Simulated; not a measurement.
# GaSiNH4 at 2 levels of theory: results, times and hardware

GaSiNH4 (SMILES [NH2+]=[SiH][GaH]) has 7 atoms, and is taken here with a charge of +1 and with spin multiplicity 2. A run at the r²SCAN-D4/def2-SVP level (84 basis functions) needed 3.3 s, on 1 thread of an Intel Xeon Platinum 8488C (Sapphire Rapids).

Neighbour distances include: Ga–Si 2.84 Å, Si–N 1.70 Å, Ga–H 1.83 Å, Si–H 1.49 Å. Single points, computed with an electronic-structure code. Settings: unrestricted. Hardware for each run: 1 thread of an Intel Xeon Platinum 8488C (Sapphire Rapids).

| Method | Basis | Energy (hartree) | Wall time | Notes |
| --- | --- | --- | --- | --- |
| r²SCAN-D4 | def2-SVP (84 functions) | −2270.73403 | 3.3 s | no search from other starts |
| HF | STO-3G (36 functions) | −2242.38891 | 5.7 s |  |

No ratio is drawn from the two times, since the runs differ in settings. ⟨S²⟩ of the unrestricted determinant reaches 1.79, against 0.75 for a pure spin state.

The r²SCAN-D4/def2-SVP run was launched with `dft run input.yaml --threads 1 --pin off --max-ram 2610MiB --events-out events.jsonl --progress --plain --runs-dir runs`.

Times are wall-clock times, each measured once on a host shared with other jobs, which makes it rough. The times of the program are those of a development build of December 2026. Unless noted, its times include a search for a lower state from other starts. The results hold for the settings shown, and need not be converged.
